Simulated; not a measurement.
# Timings for BAsH2: PBE, CCSD(T) and more

BAsH2 has 4 atoms, and is taken here as neutral and with spin multiplicity 5, which need not be its ground state. A run at the CCSD(T)/def2-QZVPP level (206 basis functions) needed 4.4 min, on 1 thread of an Arm Neoverse V2. Every run below took under five minutes.

Neighbour distances: B–As 2.00 Å, B–H 1.20 Å. Single points, computed with an electronic-structure code.

| Method | Basis | Energy (hartree) | Correlation energy (hartree) | Wall time | Hardware | Notes |
| --- | --- | --- | --- | --- | --- | --- |
| BLYP | def2-QZVPP (206 functions) | −2261.80430 | – | 10 s | 1 thread, Arm Neoverse V2 | unrestricted |
| PBE | def2-QZVPP (206 functions) | −2261.39152 | – | 9.5 s | 1 thread, Arm Neoverse V2 | unrestricted |
| B97M-V | def2-QZVPP (206 functions) | −2261.36266 | – | 45 s | 1 thread, Arm Neoverse V2 | unrestricted |
| r²SCAN | def2-QZVPP (206 functions) | −2261.74546 | – | 9.5 s | 1 thread, Arm Neoverse V2 | unrestricted |
| HF | def2-QZVPP (206 functions) | −2259.94014 | – | 4.5 s | 1 thread, Arm Neoverse V2 | unrestricted |
| B3LYP | def2-QZVPP (206 functions) | −2261.81661 | – | 6.5 s | 1 thread, Arm Neoverse V2 | unrestricted |
| PBE0 | def2-QZVPP (206 functions) | −2261.46231 | – | 6.5 s | 1 thread, Arm Neoverse V2 | unrestricted |
| ωB97M-V | def2-QZVPP (206 functions) | −2261.61886 | – | 20 s | 1 thread, Arm Neoverse V2 | unrestricted |
| B2PLYP | def2-QZVPP (206 functions) | −2261.32582 | – | 12 s | 1 thread, Arm Neoverse V2 | 15 frozen orbitals; unrestricted |
| CCSD(T) | def2-TZVPP (107 functions) | −2260.11165 | −0.22243 | 6.5 s | 1 × NVIDIA H100 + 2 threads, AMD EPYC 7R13 (Zen 3) | 15 frozen orbitals; restricted open-shell |
| CCSD(T) | def2-QZVPP (206 functions) | −2260.16797 | −0.23243 | 4.4 min | 1 thread, Arm Neoverse V2 | 15 frozen orbitals; restricted open-shell |

No ratio to PBE/def2-QZVPP is drawn for the higher levels, because of different hardware or settings or searches for a lower state.

The CCSD(T)/def2-QZVPP run was launched with `dft run in.yaml --threads 1 --pin off --events-out ev --progress --plain --max-ram 2393MiB`.

Times are wall-clock times, each measured once on a shared host, where other jobs can slow it. Other jobs may have used the GPU too. The program was a development build of December 2026, and later builds may differ in speed. Unless noted, its times include a search for a lower state from other starts. The results hold for the settings shown, and need not be converged.
